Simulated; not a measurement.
# What HF and r²SCAN cost for AlSiN2H

AlSiN2H has 5 atoms, and is taken here as neutral and with spin multiplicity 1. A run at the r²SCAN-D4/def2-SVP level (69 basis functions) needed 3.6 s, on 1 thread of an AMD EPYC (Zen 3). Every run below took under ten seconds.

Neighbour distances: Si–N 1.72 Å, Al–N 1.75 Å, N–N 1.77 Å, Al–H 1.51 Å. Single points, run with an electronic-structure code. Hardware for each run: 1 thread of an AMD EPYC (Zen 3).
- r²SCAN-D4 (def2-SVP, 69 functions; no search from other starts): 3.6 s; energy −641.56998 hartree
- HF (STO-3G, 29 functions): 0.55 s; energy −632.57472 hartree

No cost ratio is given, since the runs differ in settings.

The r²SCAN-D4/def2-SVP run was launched with `dft run input.yaml --threads 1 --pin off --max-ram 2610MiB --events-out events.jsonl --progress --plain --runs-dir runs`.

Each time is the wall time of a single run on a shared host, where other jobs can slow it. The times of the program are those of a development build of December 2026. Unless noted, its times include a search for a lower state from other starts. Results belong to these settings; their convergence is not shown here.
